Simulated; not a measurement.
Li4Se2 at 3 levels of theory: results, times and hardware

Li4Se2 has 6 atoms, and is taken here with a charge of −1 and with spin multiplicity 2. A run at the PBE0-D4/def2-TZVPD level (182 basis functions) finished in 15 s, on 4 threads of an Arm Neoverse N1, building on an earlier run. Every run below took under a minute.

Neighbour distances: Li–Se 2.23 to 2.49 Å, Li–Li 2.67 Å. Single points, run with an electronic-structure code. Settings: def2-TZVPD (182 functions); unrestricted; no search from other starts; started from an earlier run. Hardware for each run: 4 threads of an Arm Neoverse N1.

Method     Energy (hartree)  Wall time
PBE-D4     −4832.66088       8.5 s
r²SCAN-D4  −4833.43524       20 s
PBE0-D4    −4832.83560       15 s

No ratio to PBE-D4 is drawn for r²SCAN-D4 or PBE0-D4, because of a start from an earlier run. The highest filled level lies above zero in at least one run, where the extra charge is then held only by the finite basis.

The PBE0-D4 run was launched with:
    dft run in.yaml --threads 4 --pin off --events-out ev --progress --plain --max-ram 3916MiB

Times are wall-clock times, each measured once on a shared host, where other jobs can slow it. The program was a development build of December 2026, and later builds may differ in speed. The results hold for the settings shown, and need not be converged.
